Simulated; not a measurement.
C3H2Al at 2 levels of theory: results, times and hardware

C3H2Al (SMILES [C-]#[C][Al+][CH2-]) has 6 atoms, and is taken here with a charge of −1 and with spin multiplicity 1. A run at the r²SCAN-D4/def2-SVPD level (100 basis functions) needed 2.8 s, on 1 thread of an Arm Neoverse V1. Every run below took under ten seconds.

Neighbour distances: Al–C 1.91 Å, C–C 1.25 Å, C–H 1.12 Å. Single points, computed with an electronic-structure code. Each run used 1 thread of an Arm Neoverse V1.

Method     Basis                      Energy (hartree)  Wall time  Notes
r²SCAN-D4  def2-SVPD (100 functions)  −357.56507        2.8 s      no search from other starts
HF         STO-3G (26 functions)      −351.97231        0.12 s

No ratio is drawn from the two times, since the runs differ in settings.

The r²SCAN-D4/def2-SVPD run was launched with:
    dft run input.yaml --threads 1 --pin off --max-ram 2610MiB --events-out events.jsonl --progress --plain --runs-dir runs

Each time is the wall time of a single run on a shared host, where other jobs can slow it. The program was a development build of December 2026, and later builds may differ in speed. Unless noted, its times include a search for a lower state from other starts. The results hold for the settings shown, and need not be converged.
